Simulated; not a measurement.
# The cost of calculations on C2H5GeNS

C2H5GeNS (SMILES C#[C][GeH]([NH2])[SH]) has 10 atoms, and is taken here as neutral and with spin multiplicity 1. A run at the CCSD(T)/def2-TZVPP level (253 basis functions) needed 1.9 min, on 4 threads of an Intel Xeon Platinum 8488C (Sapphire Rapids). Every run below took under five minutes.

Neighbour distances include: Ge–S 2.22 Å, Ge–N 1.82 Å, Ge–C 1.91 Å, C–C 1.21 Å. Single points, run with an electronic-structure code. Each one ran with 4 threads of an Intel Xeon Platinum 8488C (Sapphire Rapids).

| Method | Basis | Energy (hartree) | Correlation energy (hartree) | HOMO–LUMO gap (eV) | Dipole (D) | Wall time | Notes |
| --- | --- | --- | --- | --- | --- | --- | --- |
| PBE-D4 | def2-TZVPP (253 functions) | −2608.55939 | – | 4.89 | 2.10 | 1.9 s | also forces |
| r²SCAN-D4 | def2-TZVPP (253 functions) | −2609.09806 | – | 5.40 | 2.21 | 3.1 s | also forces |
| B3LYP-D4 | def2-TZVPP (253 functions) | −2609.29234 | – | 6.55 | 2.18 | 3.9 s | also forces |
| PBE0-D4 | def2-TZVPP (253 functions) | −2608.65445 | – | 7.02 | – | 2.5 s |  |
| ωB97X-V | def2-TZVPP (253 functions) | −2608.91900 | – | 11.49 | – | 5.5 s |  |
| B2PLYP | def2-TZVPP (253 functions) | −2608.60777 | – | – | – | 4.9 s | 17 frozen orbitals |
| MP2 | def2-QZVPP (480 functions) | −2607.36557 | −1.25878 | – | – | 21 s | 17 frozen orbitals |
| CCSD(T) | def2-TZVPP (253 functions) | −2607.07082 | −1.02267 | – | – | 1.9 min | 17 frozen orbitals |

On like hardware and at like settings, r²SCAN-D4/def2-TZVPP took about 1.6 times as long as PBE-D4/def2-TZVPP, and B3LYP-D4/def2-TZVPP about 2.0 times. No ratio to PBE-D4/def2-TZVPP is drawn for the other higher levels, since the runs differ in settings.

The CCSD(T)/def2-TZVPP run was launched with `dft run in.yaml --threads 4 --pin off --events-out ev --progress --plain --max-ram 10444MiB`.

Each time is the wall time of a single run on a shared host, where other jobs can slow it. The times of the program are those of a development build of December 2026. Unless noted, its times include a search for a lower state from other starts. Results belong to these settings; their convergence is not shown here.
